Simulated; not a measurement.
# How long does CCSD(T) take for Si2H5Te?

Si2H5Te (SMILES [SiH2][Te][SiH3]) has 8 atoms, and is taken here as neutral and with spin multiplicity 2. A run at the CCSD(T)/def2-TZVPP level (204 basis functions) needed 4.3 min, on 4 threads of an Arm Neoverse V1. Every run below took under five minutes.

Neighbour distances: Si–Te 2.48 to 2.50 Å, Si–H 1.48 to 1.49 Å. Single points, computed with an electronic-structure code. Settings: unrestricted; core potential. Each one ran with 4 threads of an Arm Neoverse V1.

| Method | Basis | Energy (hartree) | Correlation energy (hartree) | Dipole (D) | Wall time | Notes |
| --- | --- | --- | --- | --- | --- | --- |
| LDA | def2-TZVPP (204 functions) | −847.26299 | – | – | 1.4 s |  |
| BLYP-D4 | def2-TZVPP (204 functions) | −849.96756 | – | – | 2.7 s |  |
| B97M-V | def2-TZVPP (204 functions) | −849.85740 | – | – | 12 s |  |
| r²SCAN-D4 | def2-TZVPP (204 functions) | −850.07284 | – | 0.57 | 7.0 s | also forces |
| HSE06-D4 | def2-TZVPP (204 functions) | −849.77492 | – | – | 4.4 s |  |
| PBE0-D4 | def2-TZVPP (204 functions) | −849.79062 | – | – | 4.5 s |  |
| ωB97X-V | def2-TZVPP (204 functions) | −849.90728 | – | – | 12 s |  |
| B2PLYP | def2-TZVPP (204 functions) | −849.59244 | – | – | 6.5 s | 14 frozen orbitals |
| MP2 | def2-QZVPP (372 functions) | −848.69603 | −0.87828 | – | 19 s | 14 frozen orbitals |
| RPA@PBE | def2-TZVPP (204 functions) | −848.83191 | −1.08484 | – | 5.5 s | 14 frozen orbitals |
| CCSD(T) | def2-TZVPP (204 functions) | −848.53664 | −0.73855 | – | 4.3 min | 14 frozen orbitals |

No ratio to LDA/def2-TZVPP is drawn for the higher levels, because of different settings or searches for a lower state.

The CCSD(T)/def2-TZVPP run was launched with `dft run in.yaml --threads 4 --pin off --events-out ev --progress --plain --max-ram 10444MiB`.

Each time is the wall time of a single run on a host shared with other jobs, which makes it rough. The times of the program are those of a development build of December 2026. Unless noted, its times include a search for a lower state from other starts. Results belong to these settings; their convergence is not shown here.
